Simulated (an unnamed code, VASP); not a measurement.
# Timings for Hf9Ti8N8O18: r²SCAN

The system is an interface cell of composition Hf9Ti8N8O18. A relaxation of the atoms at the r²SCAN+rVV10 level (43 atoms, 9×9×1 k mesh) took 37 s in the unnamed code, on one NVIDIA H100 GPU and 4 threads of an AMD EPYC 7R13 (Zen 3).

Starting cell: 43 atoms, edges of 6.182, 6.182 and 24.248 Å, angles of 90°, 90° and 120°. Relaxation of the atoms, run with the unnamed code. Settings: plane waves to 500 eV with PAW (an earlier set); a 9×9×1 k mesh; no spin polarisation. r²SCAN+rVV10 took 37 s on one NVIDIA H100 GPU and 4 threads of an AMD EPYC 7R13 (Zen 3). Result: gap 0.11 eV.

Another structure of this composition: 43 atoms, edges of 6.126, 6.126 and 25.237 Å, angles of 90°, 90° and 120°. Single point with forces and stress, run with VASP 6.6.1. Settings: plane waves to 520 eV with PAW (Hf_pv, N, O, Ti_sv); a 4×4×1 k mesh; no spin polarisation; LDA. Result: gap 0.22 eV, largest force 0.149 eV/Å.

Each time is the wall time of a single run on a shared host, where other jobs can slow it. Other jobs may have used the GPU too. The unnamed code was a development build of December 2026, and later builds may differ in speed. Gaps lie between the cell's highest filled and lowest empty level on the k mesh. Results belong to these settings; their convergence is not shown here.
